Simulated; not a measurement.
# What BLYP and CCSD(T) cost for CH5ClNSc

CH5ClNSc (SMILES [CH3][Sc]([NH2])[Cl]) has 9 atoms, and is taken here as neutral and with spin multiplicity 1. A run at the CCSD(T)/def2-TZVPP level (238 basis functions) took 2.6 min, on 4 threads of an Arm Neoverse V1. Every run below took under five minutes.

Neighbour distances include: Sc–Cl 2.32 Å, Sc–N 1.96 Å, Sc–C 2.17 Å, N–H 1.01 Å. Single points, computed with an electronic-structure code. Each run used 4 threads of an Arm Neoverse V1.

| Method | Basis | Energy (hartree) | Correlation energy (hartree) | HOMO–LUMO gap (eV) | Dipole (D) | Wall time | Notes |
| --- | --- | --- | --- | --- | --- | --- | --- |
| BLYP-D4 | def2-TZVPP (238 functions) | −1316.93353 | – | 2.83 | – | 2.5 s |  |
| revPBE-D4 | def2-TZVPP (238 functions) | −1316.75038 | – | 3.08 | – | 2.2 s |  |
| B97M-V | def2-TZVPP (238 functions) | −1316.62677 | – | 3.44 | – | 11 s |  |
| r²SCAN-D4 | def2-TZVPP (238 functions) | −1316.83081 | – | 3.56 | 2.80 | 6.0 s | also forces |
| HSE06-D4 | def2-TZVPP (238 functions) | −1316.47165 | – | 4.49 | – | 3.8 s |  |
| PBE0-D4 | def2-TZVPP (238 functions) | −1316.49358 | – | 5.27 | – | 3.6 s |  |
| r²SCAN0-D4 | def2-TZVPP (238 functions) | −1316.79910 | – | 5.64 | – | 6.5 s |  |
| PBE-QIDH | def2-TZVPP (238 functions) | −1316.28312 | – | – | – | 6.5 s | 12 frozen orbitals |
| MP2 | def2-QZVPP (427 functions) | −1315.68077 | −0.97407 | – | – | 23 s | 12 frozen orbitals |
| RPA@PBE | def2-TZVPP (238 functions) | −1316.04843 | −1.44738 | – | – | 7.5 s | 12 frozen orbitals |
| CCSD(T) | def2-TZVPP (238 functions) | −1315.64676 | −0.97110 | – | – | 2.6 min | 12 frozen orbitals |

On like hardware and at like settings, PBE-QIDH/def2-TZVPP took about 2.6 times as long as BLYP-D4/def2-TZVPP, RPA@PBE/def2-TZVPP about 3.0 times and CCSD(T)/def2-TZVPP about 62 times. No ratio to BLYP-D4/def2-TZVPP is drawn for r²SCAN-D4/def2-TZVPP or MP2/def2-QZVPP, since the runs differ in settings.

The CCSD(T)/def2-TZVPP run was launched with `dft run in.yaml --threads 4 --pin off --events-out ev --progress --plain --max-ram 10444MiB`.

Each time is the wall time of a single run on a host shared with other jobs, which makes it rough. The times of the program are those of a development build of December 2026. Unless noted, its times include a search for a lower state from other starts. Results belong to these settings; their convergence is not shown here.
